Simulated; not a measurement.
The cost of calculations on BI3

The system is a crystal of composition BI3. A relaxation of cell and atoms at the r²SCAN+rVV10 level (4 atoms, 8×8×8 k mesh) needed 1.7 min, on 2 threads of an Arm Neoverse V2. Every run below took under five minutes.

Starting cell: 4 atoms, space group I4/mmm, edges of 7.983 Å, angles of 148.6°, 148.6° and 44.9°, 34.33 Å³ per atom. Relaxation of cell and atoms, run with an electronic-structure code. Further output: fields on a grid. Settings: plane waves to 500 eV with PAW; an 8×8×8 k mesh; no spin polarisation. r²SCAN+rVV10 took 1.7 min on 2 threads of an Arm Neoverse V2. Result: relaxed volume 34.93 Å³/atom, no gap.

Starting cell: 4 atoms, space group I4/mmm, edges of 5.968 Å, angles of 105.1°, 105.1° and 118.6°, 40.13 Å³ per atom. Relaxation of cell and atoms, computed with an electronic-structure code. Settings: plane waves to 420 eV with PAW; a 3×3×3 k mesh; no spin polarisation. PBE took 11 s on 1 thread of an Arm Neoverse V2. Result: relaxed volume 34.45 Å³/atom, no gap.

The r²SCAN+rVV10 run was launched with:
    dft run input.yaml --threads 2 --pin off --max-ram 2211MiB --backend cpu --events-out ev --progress --plain --runs-dir out

Each time is the wall time of a single run on a shared host, where other jobs can slow it. The times of the program are those of a development build of December 2026. Results belong to these settings; their convergence is not shown here.
